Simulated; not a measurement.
# CH2OSi2 at 2 levels of theory: results, times and hardware

CH2OSi2 (SMILES O=[Si]1C[Si]1) has 6 atoms, and is taken here as neutral and with spin multiplicity 3, which need not be its ground state. A run at the r²SCAN-D4/def2-SVP level (74 basis functions) needed 1.8 s, on 1 thread of an Intel Xeon 6975P-C (Granite Rapids).

Neighbour distances: Si–Si 2.25 Å, Si–O 1.52 Å, Si–C 1.96 to 1.98 Å, C–H 1.09 Å. Single points, computed with an electronic-structure code. Settings: unrestricted. Each one ran with 1 thread of an Intel Xeon 6975P-C (Granite Rapids).

| Method | Basis | Energy (hartree) | Wall time | Notes |
| --- | --- | --- | --- | --- |
| r²SCAN-D4 | def2-SVP (74 functions) | −693.03895 | 1.8 s | no search from other starts |
| HF | STO-3G (30 functions) | −683.43244 | 0.56 s |  |

No cost ratio is given, since the runs differ in settings.

The r²SCAN-D4/def2-SVP run was launched with `dft run input.yaml --threads 1 --pin off --max-ram 2610MiB --events-out events.jsonl --progress --plain --runs-dir runs`.

Each time is the wall time of a single run on a host shared with other jobs, which makes it rough. The program was a development build of December 2026, and later builds may differ in speed. Unless noted, its times include a search for a lower state from other starts. The results hold for the settings shown, and need not be converged.
